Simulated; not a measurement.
# K6: results and run times by method

K6 has 6 atoms, and is taken here with a charge of −1 and with spin multiplicity 2. A run at the RPA@PBE/def2-TZVPD level (216 basis functions) took 16 s, on 4 threads of an AMD EPYC 7B13 (Zen 3), building on an earlier run. Every run below took under five minutes.

Neighbour distances: K–K 4.36 to 4.77 Å. Single points, computed with an electronic-structure code. Settings: def2-TZVPD (216 functions); unrestricted; no search from other starts; started from an earlier run. Hardware for each run: 4 threads of an AMD EPYC 7B13 (Zen 3).

| Method | Energy (hartree) | Correlation energy (hartree) | Wall time | Notes |
| --- | --- | --- | --- | --- |
| PBE | −3598.28330 | – | 12 s | also forces |
| r²SCAN | −3599.34785 | – | 95 s |  |
| HSE06 | −3598.51566 | – | 24 s |  |
| PBE0 | −3598.56214 | – | 23 s |  |
| MP2 | −3595.95651 | −1.00851 | 73 s | 30 frozen orbitals |
| RPA@PBE | −3596.55602 | −1.65126 | 16 s | 30 frozen orbitals |

No ratio to PBE is drawn for the higher levels, since the runs differ in settings. ⟨S²⟩ of the unrestricted determinant reaches 2.51, against 0.75 for a pure spin state.

The RPA@PBE run was launched with `dft run in.yaml --threads 4 --pin off --events-out ev --progress --plain --max-ram 4787MiB`.

Times are wall-clock times, each measured once on a host shared with other jobs, which makes it rough. The times of the program are those of a development build of December 2026. Results belong to these settings; their convergence is not shown here.
